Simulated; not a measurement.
# C6H3FGe at 2 levels of theory: results, times and hardware

C6H3FGe (SMILES C#CC#CC[C]#[Ge][F]) has 11 atoms, and is taken here as neutral and with spin multiplicity 1. A run at the r²SCAN-D4/def2-SVP level (145 basis functions) needed 4.2 s, on 2 threads of an Arm Neoverse V1.

Neighbour distances: Ge–F 1.80 Å, Ge–C 1.83 Å, C–C 1.20 to 1.45 Å, C–H 1.05 to 1.10 Å. Single points, run with an electronic-structure code. Each one ran with 2 threads of an Arm Neoverse V1.

| Method | Basis | Energy (hartree) | HOMO–LUMO gap (eV) | Wall time | Notes |
| --- | --- | --- | --- | --- | --- |
| r²SCAN-D4 | def2-SVP (145 functions) | −2406.34734 | 0.93 | 4.2 s | no search from other starts |
| HF | STO-3G (56 functions) | −2375.61836 | – | 0.64 s |  |

No ratio is drawn from the two times, since the runs differ in settings.

The r²SCAN-D4/def2-SVP run was launched with `dft run input.yaml --threads 2 --pin off --max-ram 6090MiB --events-out events.jsonl --progress --plain --runs-dir runs`.

Each time is the wall time of a single run on a host shared with other jobs, which makes it rough. The program was a development build of December 2026, and later builds may differ in speed. Unless noted, its times include a search for a lower state from other starts. Results belong to these settings; their convergence is not shown here.
